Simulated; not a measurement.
Ga4S6: results and run times by method

Ga4S6 has 10 atoms, and is taken here with a charge of −1 and with spin multiplicity 2. A run at the PBE0-D4/def2-SVP level (236 basis functions) needed 22 s, on 4 threads of an Intel Xeon Platinum 8375C (Ice Lake), building on an earlier run. Every run below took under a minute.

Neighbour distances: Ga–Ga 2.82 to 2.87 Å, Ga–S 2.20 to 2.79 Å, S–S 2.14 Å. Single points, computed with an electronic-structure code. Settings: def2-SVP (236 functions); unrestricted; no search from other starts; started from an earlier run. Each run used 4 threads of an Intel Xeon Platinum 8375C (Ice Lake).

Method     Energy (hartree)  Wall time  Notes
PBE-D4     −10085.17539      9.5 s      also forces
r²SCAN-D4  −10087.15793      28 s
PBE0-D4    −10085.51395      22 s

No ratio to PBE-D4 is drawn for r²SCAN-D4 or PBE0-D4, since the runs differ in settings.

The PBE0-D4 run was launched with:
    dft run in.yaml --threads 4 --pin off --events-out ev --progress --plain --max-ram 6963MiB

Each time is the wall time of a single run on a host shared with other jobs, which makes it rough. The program was a development build of December 2026, and later builds may differ in speed. The results hold for the settings shown, and need not be converged.
